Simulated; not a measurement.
# How long does PBE0 take for MgO?

The system is a periodic cell of composition MgO. A run at the PBE0 level (64 atoms, 1×1×1 shifted k mesh) needed 3.4 min, on 7 threads of an Arm Neoverse V2. Every run below took under five minutes.

Cell: 64 atoms, space group P1, edges of 8.429 Å, angles of 90°, 9.36 Å³ per atom. Single points with forces, populations and analysis of states, run with an electronic-structure code. Settings: plane waves to 420 eV with PAW; a 1×1×1 shifted k mesh; no spin polarisation; symmetry off. Each run used 7 threads of an Arm Neoverse V2.

| Method | Gap (eV) | Largest force (eV/Å) | Wall time | Notes |
| --- | --- | --- | --- | --- |
| PBEsol | 3.49 | 6.637 | 19 s | also stress |
| PBE0 | 5.90 | 6.895 | 3.4 min |  |

No cost ratio is given, since the runs differ in settings. The gap is 2.41 eV wider with PBE0 than with PBEsol. The forces show that the atoms are well away from equilibrium.

Times are wall-clock times, each measured once on a shared host, where other jobs can slow it. The program was a development build of December 2026, and later builds may differ in speed. Gaps are read on the k mesh, which can miss the band edges. The 1×1×1 mesh is coarse, and a denser one would cost more. The results hold for the settings shown, and need not be converged.
